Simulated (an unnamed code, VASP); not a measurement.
# The cost of calculations on Rb2MoO4

The system is a crystal of composition Rb2MoO4. A run at the r²SCAN level (14 atoms, 5×5×4 k mesh) finished in 49 s in the unnamed code, on 1 thread of an AMD EPYC 9R14 (Zen 4).

Cell: 14 atoms, space group C2/m, edges of 7.130, 7.130 and 7.865 Å, angles of 113.1°, 113.1° and 51.8°, 20.18 Å³ per atom. Single points with forces, stress, populations and field gradients, run with the unnamed code. Settings: a 5×5×4 k mesh; no spin polarisation. Hardware for each run: 1 thread of an AMD EPYC 9R14 (Zen 4).

| Method | Basis | Gap (eV) | Pressure (GPa) | Largest force (eV/Å) | Wall time |
| --- | --- | --- | --- | --- | --- |
| PBE | PAW, 420 eV | 4.49 | 2.6 | 0.459 | 25 s |
| r²SCAN | PAW, 500 eV | 4.91 | 0.2 | 0.039 | 49 s |

No cost ratio is given, since the runs differ in settings.

Starting cell: 14 atoms, space group C2/m, edges of 7.132, 7.132 and 7.842 Å, angles of 112.9°, 112.9° and 52°, 20.24 Å³ per atom. Relaxation of the atoms, computed with VASP 6.6.1. Settings: plane waves to 520 eV with PAW (Mo_sv, O, Rb_sv); a 3×3×3 k mesh; no spin polarisation. r²SCAN result: gap 4.89 eV.

The r²SCAN (unnamed code) run was launched with `dft run input.yaml --threads 1 --pin off --max-ram 3072MiB --backend cpu --events-out ev --progress --plain --runs-dir out`.

Each time is the wall time of a single run on a shared host, where other jobs can slow it. The times of the unnamed code are those of a development build of December 2026. Gaps are read on the k mesh, which can miss the band edges. Results belong to these settings; their convergence is not shown here.
